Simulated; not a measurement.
# Timings for C2H2LiO: r²SCAN, CCSD(T) and more

C2H2LiO has 6 atoms, and is taken here as neutral and with spin multiplicity 2. A run at the CCSD(T)/def2-TZVP level (119 basis functions) needed 1.9 min, on 1 thread of an Intel Xeon at 2.5 GHz (Skylake/Cascade Lake).

Neighbour distances include: C–O 1.27 Å, C–C 1.37 Å, Li–O 1.80 Å, Li–C 2.07 to 2.15 Å. Single points, computed with an electronic-structure code. Settings: unrestricted. Hardware for each run: 1 thread of an Intel Xeon at 2.5 GHz (Skylake/Cascade Lake).
- r²SCAN-D4 (def2-SVP, 61 functions; no search from other starts): 5.1 s; energy −159.89284 hartree
- HF (STO-3G, 22 functions): 1.4 s; energy −157.09806 hartree

No cost ratio is given, since the runs differ in settings. ⟨S²⟩ of the unrestricted determinant reaches 0.98, against 0.75 for a pure spin state.

Another geometry was used too. Neighbour distances include: C–O 1.28 Å, C–C 1.41 Å, Li–O 1.85 Å, Li–C 1.99 to 2.18 Å. Single point, computed with an electronic-structure code. Settings: def2-TZVP (119 functions); unrestricted. CCSD(T) (3 frozen orbitals) took 1.9 min on 1 thread of an Intel Xeon at 2.5 GHz (Skylake/Cascade Lake). Result: energy −159.83516 hartree, correlation energy −0.60752 hartree.

The CCSD(T)/def2-TZVP run was launched with `dft run input.yaml --threads 1 --pin off --max-ram 2610MiB --events-out events.jsonl --progress --plain --runs-dir runs`.

Times are wall-clock times, each measured once on a shared host, where other jobs can slow it. The times of the program are those of a development build of December 2026. Unless noted, its times include a search for a lower state from other starts. The results hold for the settings shown, and need not be converged.
